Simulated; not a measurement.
Timings for Ti4NO3: PBE and r²SCAN

The system is a crystal of composition Ti4NO3. A run at the r²SCAN level (8 atoms, 18×18×4 k mesh) needed 8.1 min, on 1 thread of an Intel Xeon 6975P-C (Granite Rapids). Every run below took under ten minutes.

Cell: 8 atoms, space group P-6m2, edges of 2.850, 2.850 and 11.151 Å, angles of 90°, 90° and 120°, 9.80 Å³ per atom. Single points with forces, stress, bands on a path, DOS, Bader charges, populations and fields on a grid, run with an electronic-structure code. Settings: an 18×18×4 k mesh. Hardware for each run: 1 thread of an Intel Xeon 6975P-C (Granite Rapids).

Method  Basis        Gap (eV)  Pressure (GPa)  Largest force (eV/Å)  Net moment (μB)  Wall time  Notes
PBE     PAW, 420 eV  none      0.0             0.002                 –                94 s       no spin polarisation; started from an earlier run
r²SCAN  PAW, 500 eV  none      −3.9            0.073                 0.89             8.1 min    spin-polarised

No ratio is drawn from the two times, since the runs differ in settings.

The r²SCAN run was launched with:
    dft run input.yaml --threads 1 --pin off --max-ram 2560MiB --backend cpu --events-out ev --progress --plain --runs-dir out

Times are wall-clock times, each measured once on a host shared with other jobs, which makes it rough. The program was a development build of December 2026, and later builds may differ in speed. With spin, its times can include a search for a lower state. Some runs may not have reached the lowest state. Results belong to these settings; their convergence is not shown here.
